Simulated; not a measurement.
# CH7BSiSn at 3 levels of theory: results, times and hardware

CH7BSiSn has 11 atoms, and is taken here as neutral and with spin multiplicity 1. A run at the CCSD(T)/def2-SVP level (107 basis functions) needed 8.4 s, on 2 threads of an Arm Neoverse V2. Every run below took under ten seconds.

Neighbour distances include: Sn–Si 2.89 Å, Sn–C 2.41 Å, B–Sn 2.76 Å, Si–C 1.84 Å. Single points, run with an electronic-structure code. Settings: core potential. Each run used 2 threads of an Arm Neoverse V2.

| Method | Basis | Energy (hartree) | Correlation energy (hartree) | HOMO–LUMO gap (eV) | Dipole (D) | Wall time | Notes |
| --- | --- | --- | --- | --- | --- | --- | --- |
| PBE0 | def2-TZVPD (236 functions) | −570.75174 | – | 4.89 | 1.50 | 8.1 s | also forces |
| MP2 | def2-TZVPP (252 functions) | −569.64028 | −0.73464 | – | – | 5.7 s | 11 frozen orbitals |
| CCSD(T) | def2-SVP (107 functions) | −569.23812 | −0.51617 | – | – | 8.4 s | 11 frozen orbitals |

No ratio to PBE0/def2-TZVPD is drawn for MP2/def2-TZVPP or CCSD(T)/def2-SVP, since the runs differ in settings.

The CCSD(T)/def2-SVP run was launched with `dft run input.yaml --threads 2 --pin off --max-ram 4350MiB --events-out events.jsonl --progress --plain --runs-dir runs`.

Each time is the wall time of a single run on a shared host, where other jobs can slow it. The times of the program are those of a development build of December 2026. Unless noted, its times include a search for a lower state from other starts. The results hold for the settings shown, and need not be converged.
